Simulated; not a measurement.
What PBE and PBE0-DH cost for Sn10H16O4

Sn10H16O4 has 30 atoms, and is taken here as neutral and with spin multiplicity 3, which need not be its ground state. A run at the PBE0-DH/def2-SVP level (396 basis functions) needed 15 s, on one NVIDIA H100 GPU and 2 threads of an AMD EPYC 7R13 (Zen 3). Every run below took under a minute.

Neighbour distances: Sn–Sn 2.83 to 2.92 Å, Sn–O 2.04 to 2.49 Å, Sn–H 1.73 to 1.76 Å, O–H 0.98 Å. Single points, computed with an electronic-structure code. Settings: unrestricted; no search from other starts; density fitting; core potential. Each one ran with one NVIDIA H100 GPU and 2 threads of an AMD EPYC 7R13 (Zen 3).

Method   Basis                        Energy (hartree)  Wall time  Notes
PBE-D4   def2-TZVP (720 functions)    −2453.56070       9.0 s      started from an earlier run
SVWN5    def2-mTZVPP (536 functions)  −2448.35208       4.9 s
PBE0-D4  def2-TZVP (720 functions)    −2453.62998       14 s

No ratio to PBE-D4/def2-TZVP is drawn for PBE0-D4/def2-TZVP, since the runs differ in settings.

Another geometry was used too. Neighbour distances: Sn–Sn 2.71 to 2.81 Å, Sn–O 1.96 to 2.39 Å, Sn–H 1.66 to 1.69 Å, O–H 0.94 Å. The geometry need not be a minimum. Single point, computed with an electronic-structure code. Settings: def2-SVP (396 functions); unrestricted; no search from other starts; core potential. PBE0-DH (44 frozen orbitals) took 15 s on one NVIDIA H100 GPU and 2 threads of an AMD EPYC 7R13 (Zen 3). Result: energy −2452.08663 hartree.

The PBE0-DH/def2-SVP run was launched with:
    dft run in.yaml --threads 2 --pin off --events-out ev --progress --plain --max-ram 22528MiB --backend cuda --devices 0, --max-vram 18GiB

Each time is the wall time of a single run on a shared host, where other jobs can slow it. Other jobs may have used the GPU too. The program was a development build of December 2026, and later builds may differ in speed. Results belong to these settings; their convergence is not shown here.
